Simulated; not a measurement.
What PBE and CCSD(T) cost for C6H12O3

C6H12O3 has 21 atoms, and is taken here as neutral and with spin multiplicity 1. A run at the CCSD(T)/def2-TZVPP level finished in 29 s, on one NVIDIA H100 GPU and 4 threads of an AMD EPYC 7R13 (Zen 3).

Neighbour distances: C–O 1.20 to 1.46 Å, C–C 1.52 Å, C–H 1.10 Å. Single points, computed with an electronic-structure code. Settings: def2-TZVPP. Each one ran with one NVIDIA H100 GPU and 4 threads of an AMD EPYC 7R13 (Zen 3).

Method     Energy (hartree)  Dipole (D)  Wall time  Notes
PBE-D4     −461.20008        3.47        4.2 s      also forces
r²SCAN-D4  −461.49609        3.58        4.5 s      also forces
B3LYP-D4   −461.77731        3.62        3.5 s      also forces
PBE0-D4    −461.22934        3.62        4.0 s      also forces
ωB97M-V    −461.55853        3.62        5.0 s      also forces
PBE-QIDH   −461.15163        –           4.9 s
MP2        −460.71399        –           3.7 s
CCSD(T)    −460.84241        –           29 s

No ratio to PBE-D4 is drawn for the higher levels, because of different settings or a GPU on a shared host.

Times are wall-clock times, each measured once on a host shared with other jobs, which makes it rough. Other jobs may have used the GPU too. The program was a development build of December 2026, and later builds may differ in speed. Unless noted, its times include a search for a lower state from other starts. Results belong to these settings; their convergence is not shown here.
